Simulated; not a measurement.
# Timings for LiSiNHTe: HF and r²SCAN

LiSiNHTe has 5 atoms, and is taken here as neutral and with spin multiplicity 2. A run at the r²SCAN-D4/def2-SVP level (72 basis functions) needed 11 s, on 1 thread of an Arm Neoverse V1.

Neighbour distances include: Si–Te 2.40 Å, Li–Te 2.65 Å, Si–N 1.58 Å, Li–Si 2.75 Å. Single points, run with an electronic-structure code. Settings: unrestricted. Hardware for each run: 1 thread of an Arm Neoverse V1.

| Method | Basis | Energy (hartree) | Wall time | Notes |
| --- | --- | --- | --- | --- |
| r²SCAN-D4 | def2-SVP (72 functions) | −620.15977 | 11 s | no search from other starts; core potential |
| HF | STO-3G (47 functions) | −6894.31259 | 5.4 s |  |

No cost ratio is given, since the runs differ in settings. ⟨S²⟩ of the unrestricted determinant reaches 1.87, against 0.75 for a pure spin state.

The r²SCAN-D4/def2-SVP run was launched with `dft run input.yaml --threads 1 --pin off --max-ram 2610MiB --events-out events.jsonl --progress --plain --runs-dir runs`.

Times are wall-clock times, each measured once on a shared host, where other jobs can slow it. The times of the program are those of a development build of December 2026. Unless noted, its times include a search for a lower state from other starts. Results belong to these settings; their convergence is not shown here.
